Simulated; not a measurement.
# The cost of calculations on C2H4FNaSn

C2H4FNaSn has 9 atoms, and is taken here as neutral and with spin multiplicity 1. A run at the r²SCAN-D4/def2-SVP level (103 basis functions) finished in 2.0 s, on 2 threads of an Arm Neoverse V2. Every run below took under ten seconds.

Neighbour distances include: Na–Sn 2.98 Å, Sn–F 2.24 Å, Sn–C 2.07 Å, Na–F 1.91 Å. Single points, computed with an electronic-structure code. Each run used 2 threads of an Arm Neoverse V2.

| Method | Basis | Energy (hartree) | Wall time | Notes |
| --- | --- | --- | --- | --- |
| r²SCAN-D4 | def2-SVP (103 functions) | −554.85089 | 2.0 s | no search from other starts; core potential |
| HF | STO-3G (55 functions) | −6298.27400 | 0.50 s |  |

No ratio is drawn from the two times, since the runs differ in settings.

The r²SCAN-D4/def2-SVP run was launched with `dft run input.yaml --threads 2 --pin off --max-ram 4350MiB --events-out events.jsonl --progress --plain --runs-dir runs`.

Each time is the wall time of a single run on a shared host, where other jobs can slow it. The times of the program are those of a development build of December 2026. Unless noted, its times include a search for a lower state from other starts. The results hold for the settings shown, and need not be converged.
